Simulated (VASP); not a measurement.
# RbMnBr3: results and run times by method

The system is a crystal of composition RbMnBr3. A run at the r²SCAN level (10 atoms, 4×4×5 k mesh) needed 12 min in VASP, with 1 MPI rank on an Intel Xeon.

Cell: 10 atoms, space group P6_3/mmc, edges of 7.560, 7.560 and 6.350 Å, angles of 90°, 90° and 120°, 31.43 Å³ per atom. Single points with forces and stress, run with VASP 6.6.1. Settings: no spin polarisation.
- PBEsol+U (plane waves to 520 eV with PAW (Br, Mn_pv, Rb_sv); 3×3×3 mesh; U = 5 eV on Mn): 3.7 min with 1 MPI rank on an Intel Xeon Platinum 8259CL (Cascade Lake); gap 0.42 eV, pressure −4.4 GPa, largest force 0.942 eV/Å
- r²SCAN (plane waves to 550 eV with PAW (Br, Mn_pv, Rb_sv); 4×4×5 mesh; also fields on a grid): 12 min with 1 MPI rank on an Intel Xeon; gap 0.03 eV, pressure −4.8 GPa, largest force 1.161 eV/Å

No cost ratio is given, since the runs differ in hardware and settings. The forces show that the atoms are well away from equilibrium. The time of r²SCAN includes a first step with PBE, which took 3.3 min.

Each step of the r²SCAN run was launched with `mpirun -np 1 vasp_std > vasp.out`.

Times are wall-clock times, each measured once on a host shared with other jobs, which makes it rough. Gaps are read on the k mesh, which can miss the band edges. Results belong to these settings; their convergence is not shown here.
